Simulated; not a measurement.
# C4H12N2: results and run times by method

C4H12N2 (SMILES CNCN(C)C) has 18 atoms, and is taken here as neutral and with spin multiplicity 1. A run at the r²SCAN-D4/def2-SVP level (144 basis functions) needed 6.6 s, on 2 threads of an AMD EPYC (Zen 3). Every run below took under ten seconds.

Neighbour distances: C–N 1.45 Å, N–H 1.02 Å, C–H 1.09 to 1.11 Å. Single points, run with an electronic-structure code. Hardware for each run: 2 threads of an AMD EPYC (Zen 3).
- r²SCAN-D4 (def2-SVP, 144 functions; no search from other starts): 6.6 s; energy −268.76055 hartree
- HF (STO-3G, 42 functions): 1.3 s; energy −264.07746 hartree

No ratio is drawn from the two times, since the runs differ in settings.

The r²SCAN-D4/def2-SVP run was launched with `dft run input.yaml --threads 2 --pin off --max-ram 4350MiB --events-out events.jsonl --progress --plain --runs-dir runs`.

Each time is the wall time of a single run on a shared host, where other jobs can slow it. The times of the program are those of a development build of December 2026. Unless noted, its times include a search for a lower state from other starts. The results hold for the settings shown, and need not be converged.
